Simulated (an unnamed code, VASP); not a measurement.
# As2: results and run times by method

The system is a sheet of composition As2. A run at the HSE06 level (2 atoms, 6×6×1 k mesh) needed 21 s in the unnamed code, on 3 threads of an Intel Xeon at 2.3 GHz.

Cell: 2 atoms, edges of 3.519, 3.519 and 17.396 Å, angles of 90°, 90° and 120°. Single points, computed with the unnamed code. Settings: no spin polarisation. Each one ran with 3 threads of an Intel Xeon at 2.3 GHz.

| Method | Basis | k mesh | Gap (eV) | Largest force (eV/Å) | Wall time | Notes |
| --- | --- | --- | --- | --- | --- | --- |
| PBEsol | PAW (an earlier set), 420 eV | 12×12×1 | 1.41 | 0.016 | 2.7 s | also forces |
| r²SCAN | PAW (an earlier set), 500 eV | 12×12×1 | 1.76 | 0.188 | 6.3 s | also forces and fields on a grid |
| HSE06 | PAW (an earlier set), 420 eV | 6×6×1 | 2.06 | – | 21 s |  |
| PBE0 | PAW (an earlier set), 420 eV | 6×6×1 | 2.72 | – | 22 s |  |

No ratio to PBEsol is drawn for r²SCAN, HSE06 or PBE0, since the runs differ in settings.

The cell is the same as above. Single points with forces and stress, run with VASP 6.6.1. Settings: no spin polarisation. Each one ran with 1 MPI rank on an Intel Xeon Platinum 8481C (Sapphire Rapids).

| Method | Basis | k mesh | Gap (eV) | Largest force (eV/Å) | Notes |
| --- | --- | --- | --- | --- | --- |
| PBEsol | PAW (As), 400 eV | 12×12×1 | 1.41 | 0.135 |  |
| r²SCAN | PAW (As), 440 eV | 12×12×1 | 1.77 | 0.108 |  |
| HSE06 | PAW (As), 400 eV | 6×6×1 | 2.08 | 0.255 | also fields on a grid |

Another structure of this composition, at the start: 2 atoms, edges of 3.600, 3.600 and 15.400 Å, angles of 90°, 90° and 120°. Relaxations of the atoms and part of the cell, run with the unnamed code. Settings: a 12×12×1 k mesh; no spin polarisation. Hardware for each run: 2 threads of an Intel Xeon 6975P-C (Granite Rapids).

| Method | Basis | Gap (eV) | Wall time | Notes |
| --- | --- | --- | --- | --- |
| PBE | PAW (an earlier set), 420 eV | 1.63 | 12 s | also fields on a grid |
| r²SCAN+rVV10 | PAW (an earlier set), 500 eV | 1.93 | 57 s |  |

No cost ratio is given, since the runs differ in settings.

The HSE06 (unnamed code) run was launched with `dft run input.yaml --threads 3 --pin off --max-ram 7168MiB --backend cpu --events-out ev --progress --plain --runs-dir out`.

Each time is the wall time of a single run on a shared host, where other jobs can slow it. The unnamed code was a development build of December 2026, and later builds may differ in speed. Gaps are read on the k mesh, which can miss the band edges. Results belong to these settings; their convergence is not shown here.
